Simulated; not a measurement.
# What PBE and RPA@PBE cost for Fe4Co

Fe4Co has 5 atoms, and is taken here with a charge of +1 and with spin multiplicity 15, which need not be its ground state. A run at the RPA@PBE/def2-TZVP level (225 basis functions) needed 42 s, on 4 threads of an Intel Xeon at 2.5 GHz, building on an earlier run. Every run below took under ten minutes.

Neighbour distances: Fe–Co 2.25 to 2.36 Å, Fe–Fe 2.31 to 2.36 Å. Single points, computed with an electronic-structure code. Settings: def2-TZVP (225 functions); unrestricted; no search from other starts; started from an earlier run. Each run used 4 threads of an Intel Xeon at 2.5 GHz.

| Method | Energy (hartree) | Correlation energy (hartree) | Wall time | Notes |
| --- | --- | --- | --- | --- |
| PBE-D4 | −6436.38362 | – | 23 s | also forces |
| revPBE-D4 | −6437.05875 | – | 26 s |  |
| r²SCAN-D4 | −6437.39255 | – | 3.5 min |  |
| PBE0-D4 | −6436.24346 | – | 5.8 min |  |
| MP2 | −6433.01518 | −2.40680 | 5.9 min | 25 frozen orbitals |
| RPA@PBE | −6433.95972 | −4.28137 | 42 s | 25 frozen orbitals |

No ratio to PBE-D4 is drawn for the higher levels, since the runs differ in settings. ⟨S²⟩ of the unrestricted determinant reaches 58.89, against 56.00 for a pure spin state.

The RPA@PBE run was launched with `dft run in.yaml --threads 4 --pin off --events-out ev --progress --plain --max-ram 4787MiB`.

Each time is the wall time of a single run on a shared host, where other jobs can slow it. The times of the program are those of a development build of December 2026. Results belong to these settings; their convergence is not shown here.
